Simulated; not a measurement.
# The cost of calculations on Hf2H4O4Cl4

Hf2H4O4Cl4 has 14 atoms, and is taken here as neutral and with spin multiplicity 1. A run at the CCSD(T)/def2-TZVPP level needed 50 s, on one NVIDIA H100 GPU and 4 threads of an AMD EPYC 7R13 (Zen 3). Every run below took under a minute.

Neighbour distances: Hf–Hf 3.82 Å, Hf–Cl 2.34 to 2.72 Å, Hf–O 1.91 to 2.17 Å, O–H 0.95 to 0.97 Å. Single points, run with an electronic-structure code. Settings: def2-TZVPP; core potential. Hardware for each run: one NVIDIA H100 GPU and 4 threads of an AMD EPYC 7R13 (Zen 3).

| Method | Energy (hartree) | Dipole (D) | Wall time | Notes |
| --- | --- | --- | --- | --- |
| LDA | −2232.69118 | 5.92 | 3.2 s | also forces |
| PBE-D4 | −2239.98452 | 5.87 | 2.8 s | also forces |
| B97M-V | −2240.45817 | 5.87 | 4.7 s | also forces |
| r²SCAN-D4 | −2240.79853 | 5.96 | 4.1 s | also forces |
| B3LYP-D4 | −2241.11777 | 5.86 | 3.3 s | also forces |
| PBE0-D4 | −2240.06042 | 5.90 | 3.3 s | also forces |
| ωB97M-V | −2240.68015 | 5.89 | 5.4 s | also forces |
| B2PLYP | −2240.09542 | – | 4.1 s |  |
| MP2 | −2237.98430 | – | 2.8 s |  |
| CCSD(T) | −2238.13098 | – | 50 s |  |

No ratio to PBE-D4 is drawn for the higher levels, because of different settings or a GPU on a shared host.

Times are wall-clock times, each measured once on a host shared with other jobs, which makes it rough. Other jobs may have used the GPU too. The times of the program are those of a development build of December 2026. Unless noted, its times include a search for a lower state from other starts. The results hold for the settings shown, and need not be converged.
